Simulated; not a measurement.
# Timings for Sc5Al11N16: PBEsol and HSE06

The system is a periodic cell of composition Sc5Al11N16. A run at the HSE06 level (96 atoms, 1×1×1 shifted k mesh) finished in 2.3 min, on one NVIDIA H100 GPU and 2 threads of an AMD EPYC 7R13 (Zen 3). Every run below took under five minutes.

Cell: 96 atoms, space group P1, edges of 9.797, 11.313 and 9.628 Å, angles of 90°, 11.12 Å³ per atom. Single points with forces, populations and analysis of states, computed with an electronic-structure code. Settings: plane waves to 420 eV with PAW; a 1×1×1 shifted k mesh; no spin polarisation; symmetry off. Each one ran with one NVIDIA H100 GPU and 2 threads of an AMD EPYC 7R13 (Zen 3).
- PBEsol (also stress and fields on a grid): 54 s; gap 3.04 eV, largest force 14.934 eV/Å
- HSE06: 2.3 min; gap 4.30 eV, largest force 15.662 eV/Å

No cost ratio is given, since the runs differ in settings. The gap is 1.26 eV wider with HSE06 than with PBEsol. The forces show that the atoms are well away from equilibrium. A busy host probably lengthened the run of PBEsol.

The HSE06 run was launched with `dft run in.yaml --threads 2 --pin off --max-ram 30400MiB --runs-dir r --events-out ev --progress --plain --backend cuda --devices 0, --max-vram 18GiB`.

Each time is the wall time of a single run on a host shared with other jobs, which makes it rough. Other jobs may have used the GPU too. The program was a development build of December 2026, and later builds may differ in speed. Gaps are read on the k mesh, which can miss the band edges. Results belong to these settings; their convergence is not shown here.
